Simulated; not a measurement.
# What HF and r²SCAN cost for CH5AlBO

CH5AlBO has 9 atoms, and is taken here with a charge of +1 and with spin multiplicity 1. A run at the r²SCAN-D4/def2-SVP level (85 basis functions) needed 0.76 s, on 2 threads of an Intel Xeon Platinum 8559C (Emerald Rapids). Every run below took under ten seconds.

Neighbour distances include: Al–B 2.09 Å, C–O 1.44 Å, B–O 1.45 Å, B–C 1.55 Å. No bond of normal length joins CH3AlBO, H and H, which come within 0.92 Å. Single points, computed with an electronic-structure code. Hardware for each run: 2 threads of an Intel Xeon Platinum 8559C (Emerald Rapids).
- r²SCAN-D4 (def2-SVP, 85 functions; no search from other starts): 0.76 s; energy −382.87676 hartree
- HF (STO-3G, 29 functions): 0.10 s; energy −377.19414 hartree

No cost ratio is given, since the runs differ in settings.

The r²SCAN-D4/def2-SVP run was launched with `dft run input.yaml --threads 2 --pin off --max-ram 4350MiB --events-out events.jsonl --progress --plain --runs-dir runs`.

Times are wall-clock times, each measured once on a shared host, where other jobs can slow it. The times of the program are those of a development build of December 2026. Unless noted, its times include a search for a lower state from other starts. Results belong to these settings; their convergence is not shown here.
